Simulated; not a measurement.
# Zn2SeS: results and run times by method

The system is a crystal of composition Zn2SeS. A run at the HSE06 level (4 atoms, 6×6×6 k mesh) took 18 min, on 2 threads of an Intel Xeon at 2.5 GHz (Skylake/Cascade Lake).

Cell: 4 atoms, space group R-3m, edges of 6.369 Å, angles of 33.5°, 17.48 Å³ per atom. Single points with forces and stress, run with an electronic-structure code. Settings: no spin polarisation.
- PBE (plane waves to 420 eV with PAW; 8×8×8 mesh; also bands on a path): 20 s on 2 threads of an Intel Xeon at 2.5 GHz (Skylake/Cascade Lake); no gap, pressure 2.2 GPa, largest force 0.059 eV/Å
- r²SCAN (plane waves to 500 eV with PAW; 6×6×6 mesh): 5.3 s on 2 threads of an Intel Xeon Platinum 8488C (Sapphire Rapids); no gap, pressure 0.0 GPa, largest force 0.014 eV/Å
- HSE06 (plane waves to 420 eV with PAW; 6×6×6 mesh; also bands on a path): 18 min on 2 threads of an Intel Xeon at 2.5 GHz (Skylake/Cascade Lake); no gap, pressure 0.8 GPa, largest force 0.018 eV/Å

No ratio to PBE is drawn for r²SCAN or HSE06, since the runs differ in hardware or settings.

Starting cell: 4 atoms, space group R-3m, edges of 6.336 Å, angles of 33.3°, 17.04 Å³ per atom. Relaxation of cell and atoms, computed with an electronic-structure code. Further output: fields on a grid. Settings: plane waves to 500 eV with PAW; an 8×8×8 k mesh; no spin polarisation. r²SCAN+rVV10 took 50 s on 2 threads of an Arm Neoverse V2. Result: relaxed volume 17.26 Å³/atom, no gap.

The HSE06 run was launched with `dft run input.yaml --threads 2 --pin off --max-ram 2211MiB --backend cpu --events-out ev --progress --plain --runs-dir out`.

Times are wall-clock times, each measured once on a host shared with other jobs, which makes it rough. The times of the program are those of a development build of December 2026. The results hold for the settings shown, and need not be converged.
